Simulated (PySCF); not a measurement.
# C3H7BO2 at 5 levels of theory: results, times and hardware

C3H7BO2 (SMILES BC1OCCO1) has 13 atoms, and is taken here as neutral and with spin multiplicity 1. An NMR calculation at the B3LYP/pcSseg-1 level (137 basis functions) took 18 s in PySCF, on 1 thread of an Arm Neoverse N1. Every run below took under a minute.

Neighbour distances include: C–O 1.40 to 1.41 Å, C–C 1.55 Å, B–C 1.56 Å, C–H 1.10 to 1.14 Å. NMR calculations, computed with PySCF 2.14.0 (with in-house routines). Settings: pcSseg-1 (137 functions); density fitting. Each run used 1 thread of an Arm Neoverse N1.
- LDA: 21 s; mean C shielding 92.1 ppm, mean H shielding 25.66 ppm, HOMO–LUMO gap 3.09 eV
- PBE: 27 s; mean C shielding 94.3 ppm, mean H shielding 26.21 ppm, HOMO–LUMO gap 3.27 eV
- B3LYP: 18 s; mean C shielding 95.4 ppm, mean H shielding 26.58 ppm, HOMO–LUMO gap 5.36 eV
- PBE0: 19 s; mean C shielding 102.3 ppm, mean H shielding 26.44 ppm, HOMO–LUMO gap 5.83 eV
- mPW1PW91: 19 s; mean C shielding 101.5 ppm, mean H shielding 26.52 ppm, HOMO–LUMO gap 5.90 eV

On like hardware and at like settings, PBE0 took about 0.69 times as long as PBE. A ratio under one can come from fewer iterations or a quieter host.

Each time is the wall time of a single run on a shared host, where other jobs can slow it. Results belong to these settings; their convergence is not shown here.
